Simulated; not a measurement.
# CH7AlCaGe: results and run times by method

CH7AlCaGe has 11 atoms, and is taken here as neutral and with spin multiplicity 1. A run at the r²SCAN-D4/def2-SVP level (123 basis functions) took 3.3 s, on 2 threads of an Arm Neoverse V2. Every run below took under ten seconds.

Neighbour distances include: Ca–Ge 2.76 Å, Ge–C 1.92 Å, Ca–Al 2.84 Å, Al–C 2.04 Å. Single points, computed with an electronic-structure code. Each one ran with 2 threads of an Arm Neoverse V2.

| Method | Basis | Energy (hartree) | Wall time | Notes |
| --- | --- | --- | --- | --- |
| r²SCAN-D4 | def2-SVP (123 functions) | −3038.73591 | 3.3 s | no search from other starts |
| HF | STO-3G (52 functions) | −3002.08627 | 0.28 s |  |

No ratio is drawn from the two times, since the runs differ in settings.

The r²SCAN-D4/def2-SVP run was launched with `dft run input.yaml --threads 2 --pin off --max-ram 4350MiB --events-out events.jsonl --progress --plain --runs-dir runs`.

Each time is the wall time of a single run on a host shared with other jobs, which makes it rough. The times of the program are those of a development build of December 2026. Unless noted, its times include a search for a lower state from other starts. Results belong to these settings; their convergence is not shown here.
